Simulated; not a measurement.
Timings for C6H7FN: r²SCAN, CCSD(T) and more

C6H7FN (SMILES Cc1cc[nH+]cc1F) has 15 atoms, and is taken here with a charge of +1 and with spin multiplicity 1. A run at the CCSD(T)/def2-SVP level (147 basis functions) finished in 39 s, on 4 threads of an Arm Neoverse V1. Every run below took under a minute.

Neighbour distances include: C–F 1.32 Å, C–N 1.35 Å, C–C 1.38 to 1.49 Å, N–H 1.02 Å. Single points, run with an electronic-structure code. Each run used 4 threads of an Arm Neoverse V1.

Method   Basis                       Energy (hartree)  Correlation energy (hartree)  Wall time  Notes
MP2      def2-TZVPP (346 functions)  −386.48614        −1.38609                      12 s       8 frozen orbitals
CCSD(T)  def2-SVP (147 functions)    −385.87658        −1.21640                      39 s       8 frozen orbitals

No cost ratio is given, since the runs differ in settings.

Another geometry was used too. Neighbour distances include: C–F 1.32 Å, C–N 1.34 Å, C–C 1.38 to 1.47 Å, N–H 1.02 Å. Single point, computed with an electronic-structure code. Settings: def2-SVP (147 functions); no search from other starts. r²SCAN-D4 took 2.1 s on 4 threads of an Arm Neoverse V1. Result: energy −386.71292 hartree.

The CCSD(T)/def2-SVP run was launched with:
    dft run input.yaml --threads 4 --pin off --max-ram 7830MiB --events-out events.jsonl --progress --plain --runs-dir runs

Each time is the wall time of a single run on a shared host, where other jobs can slow it. The program was a development build of December 2026, and later builds may differ in speed. Unless noted, its times include a search for a lower state from other starts. The results hold for the settings shown, and need not be converged.
